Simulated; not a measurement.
# The cost of calculations on C2H3AlF

C2H3AlF has 7 atoms, and is taken here with a charge of −1 and with spin multiplicity 1. A run at the CCSD(T)/def2-TZVPPD level (213 basis functions) took 65 s, on 2 threads of an Arm Neoverse V2. Every run below took under five minutes.

Neighbour distances include: Al–C 2.17 to 2.35 Å, C–C 1.24 Å, Al–H 1.70 Å, F–H 1.01 Å. No bond of normal length joins C2H2Al and HF, which come within 1.60 Å. Single points, computed with an electronic-structure code. Settings: def2-TZVPPD (213 functions). Each one ran with 2 threads of an Arm Neoverse V2.
- PBE-D4: 2.4 s; energy −419.99399 hartree
- r²SCAN-D4: 4.3 s; energy −420.20065 hartree
- B3LYP-D4: 3.1 s; energy −420.35907 hartree
- PBE0-D4: 3.0 s; energy −420.01288 hartree, HOMO–LUMO gap 3.66 eV
- ωB97M-V: 11 s; energy −420.24350 hartree
- CCSD(T) (8 frozen orbitals): 65 s; energy −419.56519 hartree, correlation energy −0.73085 hartree

At the same numerical settings on the same kind of machine, r²SCAN-D4 took about 1.8 times as long as PBE-D4, ωB97M-V about 4.7 times and CCSD(T) about 27 times.

The CCSD(T) run was launched with `dft run in.yaml --threads 2 --pin off --events-out ev --progress --plain --max-ram 4352MiB`.

Each time is the wall time of a single run on a shared host, where other jobs can slow it. The program was a development build of December 2026, and later builds may differ in speed. Unless noted, its times include a search for a lower state from other starts. The results hold for the settings shown, and need not be converged.
